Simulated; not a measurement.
# Timings for C6H7NSi: HF and r²SCAN

C6H7NSi (SMILES C#CC1=C[SiH2]C=C1N) has 15 atoms, and is taken here as neutral and with spin multiplicity 1. A run at the r²SCAN-D4/def2-SVP level (151 basis functions) finished in 6.6 s, on 2 threads of an Intel Xeon at 2.5 GHz (Skylake/Cascade Lake). Every run below took under ten seconds.

Neighbour distances include: Si–C 1.86 to 1.89 Å, C–N 1.37 Å, C–C 1.20 to 1.48 Å, Si–H 1.47 Å. Single points, run with an electronic-structure code. Each one ran with 2 threads of an Intel Xeon at 2.5 GHz (Skylake/Cascade Lake).

| Method | Basis | Energy (hartree) | HOMO–LUMO gap (eV) | Wall time | Notes |
| --- | --- | --- | --- | --- | --- |
| r²SCAN-D4 | def2-SVP (151 functions) | −576.50062 | 2.63 | 6.6 s | no search from other starts |
| HF | STO-3G (51 functions) | −567.70813 | – | 1.1 s |  |

No cost ratio is given, since the runs differ in settings.

The r²SCAN-D4/def2-SVP run was launched with `dft run input.yaml --threads 2 --pin off --max-ram 5220MiB --events-out events.jsonl --progress --plain --runs-dir runs`.

Each time is the wall time of a single run on a host shared with other jobs, which makes it rough. The times of the program are those of a development build of December 2026. Unless noted, its times include a search for a lower state from other starts. The results hold for the settings shown, and need not be converged.
